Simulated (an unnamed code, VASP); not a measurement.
# How long does r²SCAN take for ScTa?

The system is a crystal of composition ScTa. A relaxation of cell and atoms at the r²SCAN level (2 atoms, 7×7×7 k mesh) finished in 2.0 min in VASP, with 1 MPI rank on an Intel Xeon Platinum 8259CL (Cascade Lake).

Starting cell: 2 atoms, space group Pm-3m, edges of 3.490 Å, angles of 90°, 21.25 Å³ per atom. Relaxation of cell and atoms, computed with VASP 6.6.1. Settings: plane waves to 600 eV with PAW (Sc_sv, Ta_pv); a 7×7×7 k mesh; no spin polarisation. r²SCAN took 2.0 min with 1 MPI rank on an Intel Xeon Platinum 8259CL (Cascade Lake). Result: relaxed volume 20.04 Å³/atom, no gap.

The time of r²SCAN includes a first step with PBE, which took 11 s.

Starting cell: 2 atoms, space group Pm-3m, edges of 3.433 Å, angles of 90°, 20.22 Å³ per atom. Relaxation of cell and atoms, computed with the unnamed code. Further output: fields on a grid. Settings: plane waves to 420 eV with PAW; a 16×16×16 k mesh; no spin polarisation. PBE. Result: relaxed volume 20.16 Å³/atom, no gap.

Each step of the r²SCAN run was launched with `mpirun -np 1 vasp_std > vasp.out`.

Each time is the wall time of a single run on a host shared with other jobs, which makes it rough. Results belong to these settings; their convergence is not shown here.
